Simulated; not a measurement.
# Timings for SeBr: PBE, PBE0 and more

The system is a crystal of composition SeBr. A run at the PBE0 level (8 atoms, 2×6×6 k mesh) finished in 10 min, on 2 threads of an Arm Neoverse V1.

Starting cell: 8 atoms, space group Aea2, edges of 14.069, 4.291 and 4.291 Å, angles of 103.6°, 90° and 90°, 31.48 Å³ per atom. Relaxations of cell and atoms, computed with an electronic-structure code. Settings: a 2×6×6 k mesh; no spin polarisation.

| Method | Basis | Relaxed volume (Å³/atom) | Gap (eV) | Wall time | Hardware |
| --- | --- | --- | --- | --- | --- |
| PBE-D3(BJ) | PAW, 420 eV | 28.77 | 0.93 | 3.0 min | 2 threads, Intel Xeon Platinum 8375C (Ice Lake) |
| r²SCAN | PAW (an earlier set), 500 eV | 32.99 | 1.78 | 5.8 min | 2 threads, Arm Neoverse V1 |

No ratio is drawn from the two times, since the runs differ in hardware and settings.

Another cell: 8 atoms, space group Aea2, edges of 14.673, 4.311 and 4.311 Å, angles of 104.6°, 90° and 90°, 32.99 Å³ per atom. Single point with forces, stress, DOS, Bader charges, populations and fields on a grid, run with an electronic-structure code. Settings: plane waves to 420 eV with PAW (an earlier set); a 2×6×6 k mesh; no spin polarisation. PBE0 took 10 min on 2 threads of an Arm Neoverse V1. Result: gap 3.23 eV, pressure −0.2 GPa, largest force 0.381 eV/Å.

The PBE0 run was launched with `dft run input.yaml --threads 2 --pin off --max-ram 5632MiB --backend cpu --events-out ev --progress --plain --runs-dir out`.

Times are wall-clock times, each measured once on a shared host, where other jobs can slow it. The times of the program are those of a development build of December 2026. Gaps are read on the k mesh, which can miss the band edges. Results belong to these settings; their convergence is not shown here.
